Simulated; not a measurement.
# C10H21AuS at 2 levels of theory: results, times and hardware

C10H21AuS (SMILES CCCCCCCCCC[S][Au]) has 33 atoms, and is taken here as neutral and with spin multiplicity 3, which need not be its ground state. A run at the PBE0-D4/def2-SVP level (295 basis functions) finished in 25 s, on 4 threads of an Arm Neoverse V2.

Neighbour distances: Au–S 2.27 Å, C–S 1.83 Å, C–C 1.53 to 1.54 Å, C–H 1.11 Å. Single points, run with an electronic-structure code. Settings: def2-SVP (295 functions); unrestricted; no search from other starts; core potential. Hardware for each run: 4 threads of an Arm Neoverse V2.

| Method | Energy (hartree) | Wall time | Notes |
| --- | --- | --- | --- |
| PBE-D4 | −926.53230 | 11 s | started from an earlier run |
| PBE0-D4 | −926.59364 | 25 s |  |

No ratio is drawn from the two times, since the runs differ in settings.

The PBE0-D4 run was launched with `dft run in.yaml --threads 4 --pin off --events-out ev --progress --plain --max-ram 6963MiB`.

Times are wall-clock times, each measured once on a host shared with other jobs, which makes it rough. The times of the program are those of a development build of December 2026. Results belong to these settings; their convergence is not shown here.
